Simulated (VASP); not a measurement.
# Timings for Cd2Se3: PBE and r²SCAN

The system is a crystal of composition Cd2Se3. A run at the r²SCAN level (5 atoms, 8×8×8 k mesh) took 9.6 min in VASP, with 1 MPI rank on an Intel Xeon Platinum 8259CL (Cascade Lake). Every run below took under ten minutes.

Cell: 5 atoms, space group Pm-3m, edges of 5.235 Å, angles of 90°, 28.70 Å³ per atom. Single points with fields on a grid, computed with VASP 6.6.1. Settings: plane waves to 520 eV with PAW (Cd, Se); an 8×8×8 k mesh; no spin polarisation. Each one ran with 1 MPI rank on an Intel Xeon Platinum 8259CL (Cascade Lake).

| Method | Gap (eV) | Pressure (GPa) | Wall time |
| --- | --- | --- | --- |
| PBE | none | 0.3 | 2.5 min |
| r²SCAN | none | −1.0 | 9.6 min |

At the same numerical settings on the same kind of machine, r²SCAN took about 3.8 times as long as PBE. The time of r²SCAN includes a first step with PBE, which took 2.3 min.

Each step of the r²SCAN run was launched with `mpirun -np 1 vasp_std > vasp.out`.

Each time is the wall time of a single run on a host shared with other jobs, which makes it rough. The results hold for the settings shown, and need not be converged.
